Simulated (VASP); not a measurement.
# B at 3 levels of theory: results, times and hardware

The system is a crystal of composition B. A relaxation of cell and atoms at the r²SCAN level (2 atoms, 8×8×8 k mesh) finished in 37 s in VASP, with 1 MPI rank on an Intel Xeon Platinum 8559C (Emerald Rapids).

Starting cell: 2 atoms, space group Fd-3m, edges of 2.826 Å, angles of 60°, 7.98 Å³ per atom. Relaxations of cell and atoms, run with VASP 6.6.1. Settings: an 8×8×8 k mesh; no spin polarisation.

| Method | Basis | Relaxed volume (Å³/atom) | Gap (eV) | Wall time | Hardware |
| --- | --- | --- | --- | --- | --- |
| PBE | PAW (B), 600 eV | 8.31 | none | 12 s | 1 MPI rank, Intel Xeon Platinum 8259CL (Cascade Lake) |
| PBEsol | PAW (B), 500 eV | 8.21 | none | 3.6 s | 1 MPI rank, Intel Xeon 6975P-C (Granite Rapids) |
| r²SCAN | PAW (B), 600 eV | 8.32 | none | 37 s | 1 MPI rank, Intel Xeon Platinum 8559C (Emerald Rapids) |

No ratio to PBE is drawn for r²SCAN, since the runs differ in hardware. The time of r²SCAN includes a first step with PBE, which took 7.7 s. A busy host probably lengthened the run of r²SCAN.

Each step of the r²SCAN run was launched with `mpirun -np 1 vasp_std > vasp.out`.

Each time is the wall time of a single run on a host shared with other jobs, which makes it rough. The results hold for the settings shown, and need not be converged.
